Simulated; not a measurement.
How long does CCSD(T) take for AgSnSiH4?

AgSnSiH4 (SMILES [SiH3][SnH][Ag]) has 7 atoms, and is taken here as neutral and with spin multiplicity 2. A run at the CCSD(T)/def2-SVP level (95 basis functions) took 42 s, on 2 threads of an Intel Xeon at 2.7 GHz. Every run below took under a minute.

Neighbour distances: Ag–Sn 2.64 Å, Sn–Si 2.62 Å, Sn–H 1.76 Å, Si–H 1.51 Å. Single points, computed with an electronic-structure code. Settings: unrestricted; core potential. Hardware for each run: 2 threads of an Intel Xeon at 2.7 GHz.

Method   Basis                       Energy (hartree)  Correlation energy (hartree)  Dipole (D)  Wall time  Notes
PBE0     def2-TZVPD (175 functions)  −653.06637        –                             2.78        9.6 s      also forces
MP2      def2-TZVPP (204 functions)  −651.85577        −1.11668                      –           11 s       9 frozen orbitals
CCSD(T)  def2-SVP (95 functions)     −651.17756        −0.58205                      –           42 s       9 frozen orbitals

No ratio to PBE0/def2-TZVPD is drawn for MP2/def2-TZVPP or CCSD(T)/def2-SVP, since the runs differ in settings.

Another geometry was used too. Neighbour distances: Ag–Sn 2.67 Å, Sn–Si 2.59 Å, Sn–H 1.77 Å, Si–H 1.46 Å. Single point, run with an electronic-structure code. Settings: def2-SVP (95 functions); unrestricted; no search from other starts; core potential. r²SCAN-D4 took 3.9 s on 2 threads of an Intel Xeon at 2.7 GHz. Result: energy −653.14328 hartree.

The CCSD(T)/def2-SVP run was launched with:
    dft run input.yaml --threads 2 --pin off --max-ram 4350MiB --events-out events.jsonl --progress --plain --runs-dir runs

Times are wall-clock times, each measured once on a shared host, where other jobs can slow it. The program was a development build of December 2026, and later builds may differ in speed. Unless noted, its times include a search for a lower state from other starts. Results belong to these settings; their convergence is not shown here.
